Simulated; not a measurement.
# AgI at 3 levels of theory: results, times and hardware

The system is a periodic cell of composition AgI. A relaxation of the atoms and part of the cell at the r²SCAN level (2 atoms, 9×9×9 k mesh) took 26 s, on 4 threads of an Arm Neoverse V2. Every run below took under five minutes.

Cell: 2 atoms, edges of 4.683 Å, angles of 60.1°, 36.39 Å³ per atom. Single points with bands on a path, computed with an electronic-structure code. Settings: a 6×6×6 k mesh. Each one ran with 1 thread of an Intel Xeon at 2.5 GHz (Skylake/Cascade Lake).
- LDA (plane waves to 420 eV with PAW; no spin polarisation; also forces, stress, DOS, Bader charges, populations and fields on a grid): 81 s; gap 1.06 eV, pressure −3.8 GPa
- PBE+SOC (plane waves to 420 eV with fully relativistic PAW; noncollinear spin; started from an earlier run): 87 s; gap 1.12 eV

No cost ratio is given, since the runs differ in settings.

Starting cell: 2 atoms, edges of 4.643, 4.643 and 4.655 Å, angles of 90°, 60.1° and 120°, 35.52 Å³ per atom. Relaxation of the atoms and part of the cell, computed with an electronic-structure code. Settings: plane waves to 500 eV with PAW; a 9×9×9 k mesh; no spin polarisation. r²SCAN took 26 s on 4 threads of an Arm Neoverse V2. Result: relaxed volume 35.50 Å³/atom, gap 1.82 eV.

The r²SCAN run was launched with `dft run input.yaml --threads 4 --pin off --max-ram 10240MiB --backend cpu --events-out ev --progress --plain --runs-dir out`.

Each time is the wall time of a single run on a host shared with other jobs, which makes it rough. The program was a development build of December 2026, and later builds may differ in speed. With spin, its times can include a search for a lower state. Gaps are read on the k mesh, which can miss the band edges. Results belong to these settings; their convergence is not shown here.
